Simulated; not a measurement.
# How long does r²SCAN take for C4H9F2N?

C4H9F2N (SMILES CNCCC(F)F) has 16 atoms, and is taken here as neutral and with spin multiplicity 1. A run at the r²SCAN-D4/def2-SVP level (143 basis functions) finished in 1.8 s, on 4 threads of an Arm Neoverse V1.

Neighbour distances include: C–F 1.36 Å, C–N 1.45 Å, C–C 1.52 to 1.53 Å, N–H 1.02 Å. Single points, run with an electronic-structure code. Each one ran with 4 threads of an Arm Neoverse V1.
- r²SCAN-D4 (def2-SVP, 143 functions; no search from other starts): 1.8 s; energy −411.74690 hartree
- HF (STO-3G, 44 functions): 0.16 s; energy −404.67821 hartree

No cost ratio is given, since the runs differ in settings.

The r²SCAN-D4/def2-SVP run was launched with `dft run input.yaml --threads 4 --pin off --max-ram 7830MiB --events-out events.jsonl --progress --plain --runs-dir runs`.

Each time is the wall time of a single run on a host shared with other jobs, which makes it rough. The program was a development build of December 2026, and later builds may differ in speed. Unless noted, its times include a search for a lower state from other starts. Results belong to these settings; their convergence is not shown here.
